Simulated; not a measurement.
# How long does CCSD(T) take for AlGeNH3?

AlGeNH3 (SMILES [NH2][Al][GeH]) has 6 atoms, and is taken here as neutral and with spin multiplicity 2. A run at the CCSD(T)/def2-SVP level (79 basis functions) finished in 18 s, on 1 thread of an Arm Neoverse V1. Every run below took under a minute.

Neighbour distances: Al–Ge 2.38 Å, Al–N 1.78 Å, Ge–H 1.72 Å, N–H 1.01 to 1.02 Å. Single points, run with an electronic-structure code. Settings: unrestricted. Each one ran with 1 thread of an Arm Neoverse V1.

| Method | Basis | Energy (hartree) | Correlation energy (hartree) | Dipole (D) | Wall time | Notes |
| --- | --- | --- | --- | --- | --- | --- |
| PBE0 | def2-TZVPD (161 functions) | −2375.57257 | – | 2.75 | 16 s | also forces |
| MP2 | def2-TZVPP (163 functions) | −2374.01934 | −0.51452 | – | 17 s | 15 frozen orbitals |
| CCSD(T) | def2-SVP (79 functions) | −2373.56112 | −0.47644 | – | 18 s | 15 frozen orbitals |

No ratio to PBE0/def2-TZVPD is drawn for MP2/def2-TZVPP or CCSD(T)/def2-SVP, since the runs differ in settings.

Another geometry was used too. Neighbour distances: Al–Ge 2.36 Å, Al–N 1.80 Å, Ge–H 1.66 Å, N–H 1.02 Å. Single point, computed with an electronic-structure code. Settings: def2-SVP (79 functions); unrestricted; no search from other starts. r²SCAN-D4 took 5.4 s on 1 thread of an Arm Neoverse V1. Result: energy −2375.52998 hartree.

The CCSD(T)/def2-SVP run was launched with `dft run input.yaml --threads 1 --pin off --max-ram 2610MiB --events-out events.jsonl --progress --plain --runs-dir runs`.

Each time is the wall time of a single run on a host shared with other jobs, which makes it rough. The program was a development build of December 2026, and later builds may differ in speed. Unless noted, its times include a search for a lower state from other starts. The results hold for the settings shown, and need not be converged.
